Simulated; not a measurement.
# B15N16H: results and run times by method

The system is a supercell of composition B15N16H with a charge of −2 per cell. A run at the HSE06 level (32 atoms, 1×1×1 shifted k mesh) needed 17 s, on one NVIDIA H100 GPU and 2 threads of an AMD EPYC 7R13 (Zen 3), building on an earlier run. Every run below took under a minute.

Cell: 32 atoms, edges of 6.277 Å, angles of 109.5°, 5.95 Å³ per atom. Single points with forces, run with an electronic-structure code. Settings: a 1×1×1 shifted k mesh; no spin polarisation. Each one ran with one NVIDIA H100 GPU and 2 threads of an AMD EPYC 7R13 (Zen 3).

| Method | Basis | Gap (eV) | Largest force (eV/Å) | Wall time | Notes |
| --- | --- | --- | --- | --- | --- |
| LDA | PAW (an earlier set), 420 eV | 6.21 | 0.512 | 10 s |  |
| PBE | PAW (an earlier set), 550 eV | 6.32 | 0.011 | 15 s |  |
| r²SCAN | PAW (an earlier set), 500 eV | 6.98 | 0.400 | 9.6 s |  |
| HSE06 | PAW (an earlier set), 420 eV | 7.97 | 0.388 | 17 s | started from an earlier run; also populations and analysis of states |

No ratio to PBE is drawn for r²SCAN or HSE06, since the runs differ in settings. From LDA to HSE06 the gap goes from 6.21 to 7.97 eV.

Times are wall-clock times, each measured once on a shared host, where other jobs can slow it. Other jobs may have used the GPU too. The times of the program are those of a development build of December 2026. Gaps lie between the cell's highest filled and lowest empty level on the k mesh. The 1×1×1 mesh is coarse, and a denser one would cost more. The results hold for the settings shown, and need not be converged.
